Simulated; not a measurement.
# What r²SCAN and HSE06 cost for BSi48C47

The system is a supercell of composition BSi48C47 with a charge of −2 per cell. A run at the HSE06 level (96 atoms, 1×1×1 shifted k mesh) needed 52 s, on one NVIDIA H100 GPU and 4 threads of an AMD EPYC 7R13 (Zen 3). Every run below took under a minute.

Cell: 96 atoms, edges of 9.234, 10.663 and 10.076 Å, angles of 90°, 10.33 Å³ per atom. Single points with forces, populations and analysis of states, run with an electronic-structure code. Settings: a 1×1×1 shifted k mesh; spin-polarised; symmetry off. Hardware for each run: one NVIDIA H100 GPU and 4 threads of an AMD EPYC 7R13 (Zen 3).
- r²SCAN (plane waves to 500 eV with PAW): 9.4 s; gap 0.13 eV, largest force 0.078 eV/Å, net moment 1.00 μB
- HSE06 (plane waves to 420 eV with PAW): 52 s; largest force 0.025 eV/Å

No ratio is drawn from the two times, since the runs differ in settings. At one k point in this cell, the results of HSE06 may be off.

The HSE06 run was launched with `dft run in.yaml --threads 4 --pin off --max-ram 42750MiB --runs-dir r --events-out ev --progress --plain --backend cuda --devices 0, --max-vram 37GiB`.

Each time is the wall time of a single run on a host shared with other jobs, which makes it rough. Other jobs may have used the GPU too. The times of the program are those of a development build of December 2026. With spin, its times can include a search for a lower state. Gaps lie between the cell's highest filled and lowest empty level on the k mesh. The results hold for the settings shown, and need not be converged.
